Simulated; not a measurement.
# La2Pd3Ge5: results and run times by method

The system is a crystal of composition La2Pd3Ge5. A relaxation of cell and atoms at the r²SCAN level (20 atoms, 8×8×8 k mesh) finished in 7.9 min, on 8 threads of an Intel Xeon 6975P-C (Granite Rapids). Every run below took under ten minutes.

Starting cell: 20 atoms, space group Ibam, edges of 8.625 Å, angles of 106.5°, 88.9° and 137.3°, 19.95 Å³ per atom. Relaxations of cell and atoms, computed with an electronic-structure code. Settings: an 8×8×8 k mesh; no spin polarisation. Each one ran with 8 threads of an Intel Xeon 6975P-C (Granite Rapids).
- PBE-D3(BJ) (plane waves to 420 eV with PAW): 4.7 min; relaxed volume 19.19 Å³/atom, no gap
- PBEsol (plane waves to 420 eV with PAW): 5.3 min; relaxed volume 19.04 Å³/atom, no gap
- r²SCAN (plane waves to 500 eV with PAW; also fields on a grid): 7.9 min; relaxed volume 19.57 Å³/atom, no gap

No ratio to PBE-D3(BJ) is drawn for r²SCAN, since the runs differ in settings.

The r²SCAN run was launched with `dft run input.yaml --threads 8 --pin off --max-ram 22528MiB --backend cpu --events-out ev --progress --plain --runs-dir out`.

Times are wall-clock times, each measured once on a host shared with other jobs, which makes it rough. The program was a development build of December 2026, and later builds may differ in speed. Results belong to these settings; their convergence is not shown here.
